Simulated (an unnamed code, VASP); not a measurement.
# Timings for Ca3NiN: r²SCAN

The system is a crystal of composition Ca3NiN. A relaxation of cell and atoms at the r²SCAN+U+SOC level (5 atoms, 4×4×4 shifted k mesh) took 9.3 min in VASP, with 4 MPI ranks on an Intel Xeon Platinum 8488C (Sapphire Rapids).

Starting cell: 5 atoms, space group Pm-3m, edges of 4.639 Å, angles of 90°, 19.97 Å³ per atom. Relaxation of cell and atoms, computed with VASP 6.6.1. Further output: populations. Settings: plane waves to 660 eV with PAW (Ca_sv, N, Ni); a 4×4×4 shifted k mesh; noncollinear spin. r²SCAN+U+SOC (U = 4.59 eV on Ni) took 9.3 min with 4 MPI ranks on an Intel Xeon Platinum 8488C (Sapphire Rapids). Result: relaxed volume 21.83 Å³/atom.

The time of r²SCAN+U+SOC includes a first relaxation with PBE, which took 3.5 min.

Another cell: 5 atoms, space group Pm-3m, edges of 4.722 Å, angles of 90°, 21.06 Å³ per atom. Single point with forces, stress, bands on a path, DOS, Bader charges, populations and fields on a grid, run with the unnamed code. Settings: plane waves to 420 eV with fully relativistic PAW; a 5×5×5 k mesh; noncollinear spin; started from an earlier run; PBEsol+SOC on 2 threads of an Arm Neoverse V2. Result: no gap, pressure 8.5 GPa.

Each step of the r²SCAN+U+SOC run was launched with `mpirun -np 4 vasp_ncl > vasp.out`.

Times are wall-clock times, each measured once on a host shared with other jobs, which makes it rough. The unnamed code was a development build of December 2026. Some runs may not have reached the lowest state. Results belong to these settings; their convergence is not shown here.
